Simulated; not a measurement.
# Timings for HBr2F: PBE, CCSD(T) and more

HBr2F (SMILES Br.FBr) has 4 atoms, and is taken here as neutral and with spin multiplicity 1. A run at the CCSD(T)/6-31G* level (87 basis functions) needed 15 s, on 1 thread of an Intel Xeon at 2.7 GHz.

Neighbour distances: Br–F 1.80 Å, Br–H 1.40 Å. No bond of normal length joins HBr and BrF, which come within 3.73 Å. Single points, computed with an electronic-structure code. Settings: 6-31G* (87 functions). Each run used 1 thread of an Intel Xeon at 2.7 GHz.

| Method | Energy (hartree) | Correlation energy (hartree) | Wall time | Notes |
| --- | --- | --- | --- | --- |
| PBE | −5247.21145 | – | 1.7 s |  |
| RPBE-D3(BJ) | −5247.76613 | – | 1.5 s |  |
| B97M-V | −5247.09119 | – | 5.7 s |  |
| HF | −5244.14464 | – | 2.1 s |  |
| B3LYP-D4 | −5248.13337 | – | 3.9 s |  |
| BHLYP-D4 | −5248.00823 | – | 2.9 s |  |
| ωB97M-V | −5247.75359 | – | 12 s |  |
| B2PLYP | −5247.20778 | – | 5.4 s | 19 frozen orbitals |
| MP2 | −5244.85157 | −0.70693 | 2.7 s | 19 frozen orbitals |
| RPA@PBE | −5245.10442 | −0.99787 | 3.9 s | 19 frozen orbitals |
| CCSD(T) | −5244.86886 | −0.72423 | 15 s | 19 frozen orbitals |

On like hardware and at like settings, B97M-V took about 3.3 times as long as PBE, ωB97M-V about 7.1 times and RPA@PBE about 2.2 times. No ratio to PBE is drawn for some of the others, because of different settings or possibly different loads on the hosts. MP2 gives 98 % of the correlation energy of CCSD(T).

The CCSD(T) run was launched with `dft run molecule.yaml --threads 1 --pin off --max-ram 2610MiB --events-out events.jsonl --progress --plain --runs-dir runs`.

Times are wall-clock times, each measured once on a shared host, where other jobs can slow it. The times of the program are those of a development build of December 2026. Unless noted, its times include a search for a lower state from other starts. Results belong to these settings; their convergence is not shown here.
